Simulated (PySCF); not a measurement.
What KT3 and PBE0 cost for C7H11P

C7H11P (SMILES C#CP(C=C)C(C)C) has 19 atoms, and is taken here as neutral and with spin multiplicity 1. An NMR calculation at the PBE0/pcSseg-1 level (198 basis functions) took 25 s in PySCF, on 1 thread of an Arm Neoverse V2.

Neighbour distances: C–P 1.77 to 1.89 Å, C–C 1.20 to 1.53 Å, C–H 1.05 to 1.10 Å. NMR calculations, computed with PySCF 2.14.0 (with in-house routines). Settings: pcSseg-1 (198 functions); density fitting. Each one ran with 1 thread of an Arm Neoverse V2.

Method  Mean C shielding (ppm)  Mean H shielding (ppm)  HOMO–LUMO gap (eV)  Wall time  Notes
KT3     113.2                   28.95                   4.27                38 s
PBE0    108.8                   28.88                   6.16                25 s
X3LYP   103.8                   29.00                   5.90                32 s       also field gradients

At the same numerical settings on the same kind of machine, PBE0 took about 0.65 times as long as KT3. A ratio under one can come from fewer iterations or a quieter host. No ratio to KT3 is drawn for X3LYP, since the runs differ in settings.

Each time is the wall time of a single run on a host shared with other jobs, which makes it rough. The results hold for the settings shown, and need not be converged.
